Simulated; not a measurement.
# How long does r²SCAN take for GaSi71N95?

The system is a supercell of composition GaSi71N95 with a charge of +2 per cell. A run at the r²SCAN level (167 atoms, 1×1×1 k mesh) needed 20 s, on 8 threads of an Intel Xeon Platinum 8488C (Sapphire Rapids).

Cell: 167 atoms, edges of 13.273, 13.273 and 11.705 Å, angles of 90°, 90° and 120°, 10.69 Å³ per atom. Single points with forces, computed with an electronic-structure code. Settings: no spin polarisation. Hardware for each run: 8 threads of an Intel Xeon Platinum 8488C (Sapphire Rapids).
- PBE (plane waves to 420 eV with PAW (an earlier set); 1×1×1 shifted mesh): 24 s; gap 0.29 eV, largest force 0.039 eV/Å
- r²SCAN (plane waves to 500 eV with PAW (an earlier set); 1×1×1 mesh): 20 s; gap 0.42 eV, largest force 0.364 eV/Å

No ratio is drawn from the two times, since the runs differ in settings.

The r²SCAN run was launched with `dft run input.yaml --threads 8 --pin off --max-ram 19783MiB --backend cpu --events-out ev --progress --plain --runs-dir out`.

Times are wall-clock times, each measured once on a shared host, where other jobs can slow it. The program was a development build of December 2026, and later builds may differ in speed. Gaps lie between the cell's highest filled and lowest empty level on the k mesh. The results hold for the settings shown, and need not be converged.
